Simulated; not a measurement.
# The cost of calculations on CH6NS

CH6NS (SMILES C[SH+]N) has 9 atoms, and is taken here with a charge of +1 and with spin multiplicity 1. A run at the r²SCAN-D4/def2-SVP level (76 basis functions) finished in 3.9 s, on 1 thread of an AMD EPYC (Zen 3). Every run below took under ten seconds.

Neighbour distances include: N–S 1.68 Å, C–S 1.81 Å, S–H 1.37 Å, N–H 1.02 Å. Single points, computed with an electronic-structure code. Each run used 1 thread of an AMD EPYC (Zen 3).

| Method | Basis | Energy (hartree) | Wall time | Notes |
| --- | --- | --- | --- | --- |
| r²SCAN-D4 | def2-SVP (76 functions) | −494.06465 | 3.9 s | no search from other starts |
| HF | STO-3G (25 functions) | −487.58121 | 0.46 s |  |

No cost ratio is given, since the runs differ in settings.

The r²SCAN-D4/def2-SVP run was launched with `dft run input.yaml --threads 1 --pin off --max-ram 2610MiB --events-out events.jsonl --progress --plain --runs-dir runs`.

Times are wall-clock times, each measured once on a host shared with other jobs, which makes it rough. The times of the program are those of a development build of December 2026. Unless noted, its times include a search for a lower state from other starts. Results belong to these settings; their convergence is not shown here.
